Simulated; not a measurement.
# Timings for P2H4: PBE, CCSDT(Q) and more

P2H4 has 6 atoms, and is taken here as neutral and with spin multiplicity 5, which need not be its ground state. A run at the CCSDT(Q)/cc-pVDZ level (56 basis functions) took 7.0 min, on 1 thread of an Intel Xeon at 2.5 GHz. Every run below took under ten minutes.

Neighbour distances: P–H 1.42 to 1.43 Å. No bond of normal length joins PH2 and PH2, which come within 3.02 Å. Single points, computed with an electronic-structure code. Each run used 1 thread of an Intel Xeon at 2.5 GHz.

| Method | Basis | Energy (hartree) | Correlation energy (hartree) | Wall time | Notes |
| --- | --- | --- | --- | --- | --- |
| PBE | cc-pVDZ (56 functions) | −684.44693 | – | 11 s | unrestricted |
| r²SCAN | cc-pVDZ (56 functions) | −684.72513 | – | 9.0 s | unrestricted |
| HF | cc-pVDZ (56 functions) | −683.52292 | – | 5.5 s | unrestricted |
| B3LYP | cc-pVDZ (56 functions) | −684.81156 | – | 5.5 s | unrestricted |
| PBE0 | cc-pVDZ (56 functions) | −684.51308 | – | 6.0 s | unrestricted |
| ωB97M-V | cc-pVDZ (56 functions) | −684.69706 | – | 17 s | unrestricted |
| B2PLYP | cc-pVDZ (56 functions) | −684.49283 | – | 6.5 s | 10 frozen orbitals; unrestricted |
| MP2 | cc-pVDZ (56 functions) | −683.72425 | −0.20133 | 11 s | 10 frozen orbitals; unrestricted; also forces |
| RPA@PBE | cc-pVDZ (56 functions) | −683.92527 | −0.42801 | 13 s | 10 frozen orbitals; unrestricted |
| SC-NEVPT2(4,6) | 6-31G* (46 functions) | −683.63705 | – | 7.5 s | frozen core; restricted open-shell |
| CCSD(T) | cc-pVDZ (56 functions) | −683.78099 | −0.25807 | 30 s | 10 frozen orbitals; unrestricted |
| CCSDT(Q) | cc-pVDZ (56 functions) | −683.78304 | −0.26011 | 7.0 min | 10 frozen orbitals; unrestricted |

No ratio to PBE/cc-pVDZ is drawn for the higher levels, because of different settings or searches for a lower state. CCSDT(Q)/cc-pVDZ lies 2.05 millihartree below CCSD(T)/cc-pVDZ.

The CCSDT(Q)/cc-pVDZ run was launched with `dft run in.yaml --threads 1 --pin off --events-out ev --progress --plain --max-ram 2393MiB`.

Times are wall-clock times, each measured once on a host shared with other jobs, which makes it rough. The program was a development build of December 2026, and later builds may differ in speed. Unless noted, its times include a search for a lower state from other starts. The results hold for the settings shown, and need not be converged.
